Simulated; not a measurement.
# The cost of calculations on C3H9BrSi

C3H9BrSi (SMILES CC([SiH3])CBr) has 14 atoms, and is taken here as neutral and with spin multiplicity 1. A run at the CCSD(T)/def2-SVP level (137 basis functions) needed 14 s, on 2 threads of an Intel Xeon 6975P-C (Granite Rapids). Every run below took under a minute.

Neighbour distances include: C–Br 1.99 Å, Si–C 1.92 Å, C–C 1.52 to 1.54 Å, Si–H 1.49 Å. Single points, computed with an electronic-structure code. Hardware for each run: 2 threads of an Intel Xeon 6975P-C (Granite Rapids).
- MP2 (def2-TZVPP, 309 functions; 17 frozen orbitals): 9.9 s; energy −2981.18105 hartree, correlation energy −0.93619 hartree
- CCSD(T) (def2-SVP, 137 functions; 17 frozen orbitals): 14 s; energy −2980.55280 hartree, correlation energy −0.85500 hartree

No cost ratio is given, since the runs differ in settings.

Another geometry was used too. Neighbour distances include: C–Br 1.97 Å, Si–C 1.92 Å, C–C 1.51 to 1.53 Å, Si–H 1.46 Å. Single point, computed with an electronic-structure code. Settings: def2-SVP (137 functions); no search from other starts. r²SCAN-D4 took 1.8 s on 2 threads of an Intel Xeon 6975P-C (Granite Rapids). Result: energy −2982.77953 hartree, HOMO–LUMO gap 5.90 eV.

The CCSD(T)/def2-SVP run was launched with `dft run input.yaml --threads 2 --pin off --max-ram 5220MiB --events-out events.jsonl --progress --plain --runs-dir runs`.

Times are wall-clock times, each measured once on a shared host, where other jobs can slow it. The program was a development build of December 2026, and later builds may differ in speed. Unless noted, its times include a search for a lower state from other starts. The results hold for the settings shown, and need not be converged.
